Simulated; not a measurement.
How long does CCSDT(Q) take for GaAlHO?

GaAlHO has 4 atoms, and is taken here as neutral and with spin multiplicity 2. A run at the CCSDT(Q)/cc-pVDZ level (64 basis functions) finished in 77 s, on 1 thread of an Arm Neoverse V2. Every run below took under five minutes.

Neighbour distances: Ga–Al 2.68 Å, Ga–O 1.75 Å, O–H 0.95 Å. Single points, computed with an electronic-structure code. Each one ran with 1 thread of an Arm Neoverse V2.

Method         Basis                   Energy (hartree)  Correlation energy (hartree)  Dipole (D)  Wall time  Notes
PBE            cc-pVDZ (64 functions)  −2242.55136       –                             –           3.2 s      unrestricted
r²SCAN         cc-pVDZ (64 functions)  −2242.97385       –                             1.63        11 s       unrestricted; also forces
HF             cc-pVDZ (64 functions)  −2240.56743       –                             –           2.7 s      unrestricted
B3LYP          cc-pVDZ (64 functions)  −2243.12680       –                             –           4.5 s      unrestricted
BHLYP          cc-pVDZ (64 functions)  −2242.99332       –                             –           3.2 s      unrestricted
r²SCAN0        cc-pVDZ (64 functions)  −2242.93186       –                             –           13 s       unrestricted
B2PLYP         cc-pVDZ (64 functions)  −2242.45617       –                             –           6.0 s      20 frozen orbitals; unrestricted
MP2            6-31G (53 functions)    −2240.41472       −0.18034                      –           4.6 s      20 frozen orbitals; unrestricted; also forces
RPA@PBE        cc-pVDZ (64 functions)  −2241.00404       −0.47631                      –           5.5 s      20 frozen orbitals; unrestricted
MRCISD+Q(9,9)  cc-pVDZ (64 functions)  −2240.88294       –                             –           38 s       frozen core; restricted open-shell
CCSD(T)        cc-pVDZ (64 functions)  −2240.88299       −0.31556                      –           20 s       20 frozen orbitals; unrestricted; also forces
CCSDT(Q)       cc-pVDZ (64 functions)  −2240.88538       −0.31794                      –           77 s       20 frozen orbitals; unrestricted

No ratio to PBE/cc-pVDZ is drawn for the higher levels, because of different settings or searches for a lower state. CCSDT(Q)/cc-pVDZ lies 2.39 millihartree below CCSD(T)/cc-pVDZ.

The CCSDT(Q)/cc-pVDZ run was launched with:
    dft run in.yaml --threads 1 --pin off --events-out ev --progress --plain --max-ram 2393MiB

Each time is the wall time of a single run on a shared host, where other jobs can slow it. The times of the program are those of a development build of December 2026. Unless noted, its times include a search for a lower state from other starts. The results hold for the settings shown, and need not be converged.
